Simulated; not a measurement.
# What HF and r²SCAN cost for C5H2FNO2

C5H2FNO2 (SMILES N#CC1=COC(F)=CO1) has 11 atoms, and is taken here as neutral and with spin multiplicity 1. A run at the r²SCAN-D4/def2-SVP level (136 basis functions) needed 1.8 s, on 4 threads of an Arm Neoverse V2. Every run below took under ten seconds.

Neighbour distances include: C–F 1.33 Å, C–O 1.37 to 1.39 Å, C–N 1.15 Å, C–C 1.32 to 1.41 Å. Single points, run with an electronic-structure code. Hardware for each run: 4 threads of an Arm Neoverse V2.
- r²SCAN-D4 (def2-SVP, 136 functions; no search from other starts): 1.8 s; energy −496.04199 hartree
- HF (STO-3G, 47 functions): 0.16 s; energy −487.56368 hartree

No ratio is drawn from the two times, since the runs differ in settings.

The r²SCAN-D4/def2-SVP run was launched with `dft run input.yaml --threads 4 --pin off --max-ram 7830MiB --events-out events.jsonl --progress --plain --runs-dir runs`.

Each time is the wall time of a single run on a host shared with other jobs, which makes it rough. The times of the program are those of a development build of December 2026. Unless noted, its times include a search for a lower state from other starts. The results hold for the settings shown, and need not be converged.
